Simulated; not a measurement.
# The cost of calculations on Ba7Sn8GeO24

The system is a supercell of composition Ba7Sn8GeO24 with a charge of +2 per cell. A run at the HSE06 level (40 atoms, 1×1×1 shifted k mesh) took 50 s, on one NVIDIA H100 GPU and 2 threads of an AMD EPYC 7R13 (Zen 3). Every run below took under a minute.

Cell: 40 atoms, edges of 8.244 Å, angles of 90°, 14.01 Å³ per atom. Single point with forces, populations and analysis of states, run with an electronic-structure code. Settings: plane waves to 420 eV with PAW; a 1×1×1 shifted k mesh; no spin polarisation; symmetry off. HSE06 took 50 s on one NVIDIA H100 GPU and 2 threads of an AMD EPYC 7R13 (Zen 3). Result: gap 3.36 eV, largest force 0.392 eV/Å.

Starting cell: 40 atoms, edges of 8.244 Å, angles of 90°, 14.01 Å³ per atom. Its atoms' positions may differ from those above. Relaxation of the atoms, computed with an electronic-structure code. Further output: populations. Settings: plane waves to 420 eV with PAW; a 1×1×1 shifted k mesh; no spin polarisation; symmetry off. PBEsol took 57 s on one NVIDIA H100 GPU and 2 threads of an AMD EPYC 7R13 (Zen 3). Result: gap 1.79 eV.

The HSE06 run was launched with `dft run in.yaml --threads 2 --pin off --max-ram 30400MiB --runs-dir r --events-out ev --progress --plain --backend cuda --devices 0, --max-vram 18GiB`.

Each time is the wall time of a single run on a shared host, where other jobs can slow it. Other jobs may have used the GPU too. The times of the program are those of a development build of December 2026. Gaps lie between the cell's highest filled and lowest empty level on the k mesh. The 1×1×1 mesh is coarse, and a denser one would cost more. The results hold for the settings shown, and need not be converged.
